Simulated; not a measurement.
# What HF and r²SCAN cost for CH6BGeLi

CH6BGeLi has 10 atoms, and is taken here as neutral and with spin multiplicity 1. A run at the r²SCAN-D4/def2-SVP level (99 basis functions) needed 2.2 s, on 2 threads of an Arm Neoverse V1. Every run below took under ten seconds.

Neighbour distances include: Ge–C 2.13 Å, Li–Ge 2.41 Å, B–C 1.49 Å, Li–B 2.55 Å. Single points, run with an electronic-structure code. Each run used 2 threads of an Arm Neoverse V1.
- r²SCAN-D4 (def2-SVP, 99 functions; no search from other starts): 2.2 s; energy −2150.69629 hartree
- HF (STO-3G, 39 functions): 0.20 s; energy −2124.33948 hartree

No cost ratio is given, since the runs differ in settings.

The r²SCAN-D4/def2-SVP run was launched with `dft run input.yaml --threads 2 --pin off --max-ram 4350MiB --events-out events.jsonl --progress --plain --runs-dir runs`.

Times are wall-clock times, each measured once on a shared host, where other jobs can slow it. The program was a development build of December 2026, and later builds may differ in speed. Unless noted, its times include a search for a lower state from other starts. The results hold for the settings shown, and need not be converged.
